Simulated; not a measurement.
# C4H2F6O at 3 levels of theory: results, times and hardware

C4H2F6O (SMILES FC(F)(F)C1OC1C(F)(F)F) has 13 atoms, and is taken here as neutral and with spin multiplicity 1. A run at the CCSD(T)/def2-SVP level (164 basis functions) needed 4.1 min, on 2 threads of an Intel Xeon at 2.7 GHz. Every run below took under five minutes.

Neighbour distances: C–F 1.33 Å, C–O 1.40 Å, C–C 1.46 to 1.51 Å, C–H 1.10 Å. Single points, computed with an electronic-structure code. Each run used 2 threads of an Intel Xeon at 2.7 GHz.
- MP2 (def2-TZVPP, 369 functions; 11 frozen orbitals): 41 s; energy −826.80859 hartree, correlation energy −2.33980 hartree
- CCSD(T) (def2-SVP, 164 functions; 11 frozen orbitals): 4.1 min; energy −825.32575 hartree, correlation energy −1.87133 hartree

No cost ratio is given, since the runs differ in settings.

Another geometry was used too. Neighbour distances: C–F 1.33 to 1.34 Å, C–O 1.39 Å, C–C 1.47 to 1.53 Å, C–H 1.09 Å. Single point, run with an electronic-structure code. Settings: def2-SVP (164 functions); no search from other starts. r²SCAN-D4 took 5.4 s on 2 threads of an Intel Xeon at 2.7 GHz. Result: energy −826.88476 hartree, HOMO–LUMO gap 7.93 eV.

The CCSD(T)/def2-SVP run was launched with `dft run input.yaml --threads 2 --pin off --max-ram 5220MiB --events-out events.jsonl --progress --plain --runs-dir runs`.

Times are wall-clock times, each measured once on a host shared with other jobs, which makes it rough. The times of the program are those of a development build of December 2026. Unless noted, its times include a search for a lower state from other starts. Results belong to these settings; their convergence is not shown here.
